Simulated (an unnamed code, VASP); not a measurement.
# How long does r²SCAN take for Mo20?

The system is an interface cell of composition Mo20. A relaxation of the atoms and part of the cell at the r²SCAN+rVV10 level (20 atoms, 7×5×4 k mesh) finished in 9.3 min in the unnamed code, on 8 threads of an Intel Xeon Platinum 8259CL (Cascade Lake).

Starting cell: 20 atoms, edges of 4.446, 5.213 and 15.226 Å, angles of 90°. Relaxation of the atoms and part of the cell, run with the unnamed code. Settings: plane waves to 500 eV with PAW (an earlier set); a 7×5×4 k mesh; no spin polarisation. r²SCAN+rVV10 took 9.3 min on 8 threads of an Intel Xeon Platinum 8259CL (Cascade Lake). Result: no gap.

Another structure of this composition: 20 atoms, edges of 3.129, 5.190 and 20.299 Å, angles of 90°, 90° and 107.5°. Single point with forces and stress, computed with VASP 6.6.1. Settings: plane waves to 400 eV with PAW (Mo_sv); a 12×12×3 k mesh; no spin polarisation; PBEsol. Result: no gap, largest force 0.008 eV/Å.

The r²SCAN+rVV10 run was launched with `dft run input.yaml --threads 8 --pin off --max-ram 22528MiB --backend cpu --events-out ev --progress --plain --runs-dir out`.

Each time is the wall time of a single run on a host shared with other jobs, which makes it rough. The unnamed code was a development build of December 2026, and later builds may differ in speed. Results belong to these settings; their convergence is not shown here.
